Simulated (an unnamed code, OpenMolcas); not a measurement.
# Timings for CF4: PBE0

CF4 has 5 atoms, and is taken here with a charge of −1 and with spin multiplicity 2. A run at the PBE0/def2-TZVPD level (197 basis functions) finished in 34 s in the unnamed code, on 1 thread of an AMD EPYC (Zen 3).

Neighbour distances: C–F 1.34 Å. Single point, computed with the unnamed code. Settings: def2-TZVPD (197 functions); unrestricted; no search from other starts. PBE0 took 34 s on 1 thread of an AMD EPYC (Zen 3). Result: energy −437.22780 hartree.

Another geometry was used too. Neighbour distances: C–F 1.32 Å. Single point, computed with OpenMolcas 26.06. Settings: cc-pCVTZ (215 functions); unrestricted; RICD fitting; MN15. Result: energy −437.17024 hartree.

The highest filled level lies above zero in at least one run, where the extra charge is then held only by the finite basis.

The PBE0/def2-TZVPD run was launched with `dft run input.yaml --threads 1 --pin off --max-ram 2610MiB --events-out events.jsonl --progress --plain --runs-dir runs`.

Times are wall-clock times, each measured once on a host shared with other jobs, which makes it rough. The times of the unnamed code are those of a development build of December 2026. The results hold for the settings shown, and need not be converged.
